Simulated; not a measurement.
# C10H12RuSi: results and run times by method

C10H12RuSi has 24 atoms, and is taken here with a charge of +1 and with spin multiplicity 2. A run at the PBE0-D4/def2-TZVP level (459 basis functions) finished in 13 s, on one NVIDIA H100 GPU and 2 threads of an AMD EPYC 7R13 (Zen 3).

Neighbour distances include: Ru–C 2.17 to 2.18 Å, Si–C 1.86 Å, C–C 1.43 to 1.45 Å, Si–H 1.49 to 1.50 Å. Single points, computed with an electronic-structure code. Settings: def2-TZVP (459 functions); unrestricted; no search from other starts; density fitting; core potential. Each one ran with one NVIDIA H100 GPU and 2 threads of an AMD EPYC 7R13 (Zen 3).

| Method | Energy (hartree) | Wall time | Notes |
| --- | --- | --- | --- |
| PBE-D4 | −772.03198 | 11 s | started from an earlier run |
| B97M-V | −772.57949 | 18 s | started from an earlier run |
| r²SCAN-D4 | −772.43371 | 16 s | started from an earlier run |
| PBE0-D4 | −772.05736 | 13 s |  |
| ωB97M-V | −772.35451 | 26 s | started from an earlier run |
| ωB97X-V | −772.44098 | 18 s | started from an earlier run |

No ratio to PBE-D4 is drawn for the higher levels, because of different settings or a start from an earlier run.

The PBE0-D4 run was launched with `dft run in.yaml --threads 2 --pin off --events-out ev --progress --plain --max-ram 32768MiB --backend cuda --devices 0, --max-vram 18GiB`.

Each time is the wall time of a single run on a host shared with other jobs, which makes it rough. Other jobs may have used the GPU too. The times of the program are those of a development build of December 2026. Results belong to these settings; their convergence is not shown here.
